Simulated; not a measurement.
# The cost of calculations on SnSi2H3O

SnSi2H3O has 7 atoms, and is taken here with a charge of −1 and with spin multiplicity 1. A run at the CCSD(T)/def2-SVPD level (127 basis functions) finished in 53 s, on 2 threads of an AMD EPYC (Zen 3). Every run below took under a minute.

Neighbour distances include: Sn–Si 2.63 to 2.69 Å, Si–Si 2.75 Å, Si–O 1.71 to 1.76 Å, Sn–H 1.98 Å. Single points, run with an electronic-structure code. Settings: core potential. Each run used 2 threads of an AMD EPYC (Zen 3).
- PBE0 (def2-TZVPD, 209 functions; also forces): 23 s; energy −870.14760 hartree, HOMO–LUMO gap 2.90 eV
- MP2 (def2-TZVPPD, 243 functions; 15 frozen orbitals): 27 s; energy −868.75080 hartree, correlation energy −0.81205 hartree
- CCSD(T) (def2-SVPD, 127 functions; 15 frozen orbitals): 53 s; energy −868.21270 hartree, correlation energy −0.57677 hartree

No ratio to PBE0/def2-TZVPD is drawn for MP2/def2-TZVPPD or CCSD(T)/def2-SVPD, since the runs differ in settings.

The CCSD(T)/def2-SVPD run was launched with `dft run input.yaml --threads 2 --pin off --max-ram 4350MiB --events-out events.jsonl --progress --plain --runs-dir runs`.

Each time is the wall time of a single run on a shared host, where other jobs can slow it. The program was a development build of December 2026, and later builds may differ in speed. Unless noted, its times include a search for a lower state from other starts. The results hold for the settings shown, and need not be converged.
